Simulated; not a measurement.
# How long does HSE06 take for Ga15SbN16?

The system is a supercell of composition Ga15SbN16 with a charge of +2 per cell. A run at the HSE06 level (32 atoms, 1×1×1 shifted k mesh) needed 12 s, on one NVIDIA H100 GPU and 4 threads of an AMD EPYC 7R13 (Zen 3). Every run below took under a minute.

Cell: 32 atoms, edges of 6.365, 6.365 and 10.371 Å, angles of 90°, 90° and 120°, 11.37 Å³ per atom. Single points with forces, populations and analysis of states, run with an electronic-structure code. Settings: a 1×1×1 shifted k mesh; no spin polarisation; symmetry off.
- r²SCAN (plane waves to 500 eV with PAW): 14 s on 4 threads of an AMD EPYC 7R13 (Zen 3); gap 3.77 eV, largest force 0.180 eV/Å
- HSE06 (plane waves to 420 eV with PAW): 12 s on one NVIDIA H100 GPU and 4 threads of an AMD EPYC 7R13 (Zen 3); gap 4.83 eV, largest force 0.391 eV/Å

No cost ratio is given, since the runs differ in hardware and settings. At one k point in this cell, the results of HSE06 may be off.

The HSE06 run was launched with `dft run in.yaml --threads 4 --pin off --max-ram 42750MiB --runs-dir r --events-out ev --progress --plain --backend cuda --devices 0, --max-vram 37GiB`.

Each time is the wall time of a single run on a shared host, where other jobs can slow it. Other jobs may have used the GPU too. The times of the program are those of a development build of December 2026. Gaps lie between the cell's highest filled and lowest empty level on the k mesh. The 1×1×1 mesh is coarse, and a denser one would cost more. Results belong to these settings; their convergence is not shown here.
